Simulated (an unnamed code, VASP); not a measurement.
# YbCr2Si2 at 2 levels of theory: results, times and hardware

The system is a crystal of composition YbCr2Si2. A run at the r²SCAN level (5 atoms, 6×6×6 k mesh) needed 2.2 min in the unnamed code, on 1 thread of an Intel Xeon 6975P-C (Granite Rapids), building on an earlier run.

Cell: 5 atoms, space group I4/mmm, edges of 6.063 Å, angles of 143.3°, 143.3° and 52.9°, 15.84 Å³ per atom. Single point with forces, stress and populations, run with VASP 6.6.1. Settings: plane waves to 600 eV with PAW (Cr_pv, Si, Yb); a 12×12×12 k mesh; spin-polarised; PBE with 1 MPI rank on an AMD EPYC (Zen 5). Result: no gap, pressure −6.6 GPa, largest force 0.012 eV/Å, net moment 0.69 μB.

Another cell: 5 atoms, space group I4/mmm, edges of 4.132, 4.132 and 5.540 Å, angles of 68.1°, 68.1° and 90°, 16.07 Å³ per atom. Single point with forces, stress, bands on a path, DOS, Bader charges, populations and fields on a grid, run with the unnamed code. Settings: plane waves to 500 eV with PAW; a 6×6×6 k mesh; no spin polarisation; started from an earlier run. r²SCAN took 2.2 min on 1 thread of an Intel Xeon 6975P-C (Granite Rapids). Result: no gap, pressure 34.2 GPa, largest force 4.501 eV/Å.

The forces show that the atoms are well away from equilibrium.

The r²SCAN run was launched with `dft run input.yaml --threads 1 --pin off --max-ram 2560MiB --backend cpu --events-out ev --progress --plain --runs-dir out`.

Each time is the wall time of a single run on a shared host, where other jobs can slow it. The unnamed code was a development build of December 2026, and later builds may differ in speed. The results hold for the settings shown, and need not be converged.
